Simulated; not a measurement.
# How long does CCSD(T) take for Si2NH5O?

Si2NH5O has 9 atoms, and is taken here as neutral and with spin multiplicity 1. A run at the CCSD(T)/def2-TZVPP level (216 basis functions) took 81 s, on 2 threads of an Arm Neoverse V1. Every run below took under five minutes.

Neighbour distances include: Si–O 1.67 Å, Si–N 1.72 to 1.75 Å, Si–H 1.48 to 1.49 Å, O–H 0.96 Å. Single points, run with an electronic-structure code. Each run used 2 threads of an Arm Neoverse V1.

| Method | Basis | Energy (hartree) | Correlation energy (hartree) | HOMO–LUMO gap (eV) | Dipole (D) | Wall time | Notes |
| --- | --- | --- | --- | --- | --- | --- | --- |
| LDA | def2-TZVPP (216 functions) | −708.78795 | – | 3.72 | – | 1.5 s |  |
| revPBE-D4 | def2-TZVPP (216 functions) | −711.96970 | – | 3.77 | – | 2.6 s |  |
| B97M-V | def2-TZVPP (216 functions) | −711.93651 | – | 4.19 | – | 10 s |  |
| r²SCAN-D4 | def2-TZVPP (216 functions) | −711.99519 | – | 4.08 | 0.44 | 6.5 s | also forces |
| CAM-B3LYP-D4 | def2-TZVPP (216 functions) | −712.09172 | – | 8.10 | – | 4.3 s |  |
| HSE06-D4 | def2-TZVPP (216 functions) | −711.70988 | – | 4.91 | – | 3.9 s |  |
| PBE0-D4 | def2-TZVPP (216 functions) | −711.72972 | – | 5.69 | – | 3.6 s |  |
| B2PLYP | def2-TZVPP (216 functions) | −711.78767 | – | – | – | 7.0 s | 12 frozen orbitals |
| MP2 | def2-QZVPP (404 functions) | −711.00486 | −0.73226 | – | – | 24 s | 12 frozen orbitals |
| RPA@PBE | def2-TZVPP (216 functions) | −711.33018 | −1.13833 | – | – | 7.5 s | 12 frozen orbitals |
| CCSD(T) | def2-TZVPP (216 functions) | −710.99251 | −0.74484 | – | – | 81 s | 12 frozen orbitals |

At the same numerical settings on the same kind of machine, B2PLYP/def2-TZVPP took about 4.7 times as long as LDA/def2-TZVPP, RPA@PBE/def2-TZVPP about 5.0 times and CCSD(T)/def2-TZVPP about 54 times. No ratio to LDA/def2-TZVPP is drawn for r²SCAN-D4/def2-TZVPP or MP2/def2-QZVPP, since the runs differ in settings.

The CCSD(T)/def2-TZVPP run was launched with `dft run in.yaml --threads 2 --pin off --events-out ev --progress --plain --max-ram 4352MiB`.

Times are wall-clock times, each measured once on a host shared with other jobs, which makes it rough. The times of the program are those of a development build of December 2026. Unless noted, its times include a search for a lower state from other starts. Results belong to these settings; their convergence is not shown here.
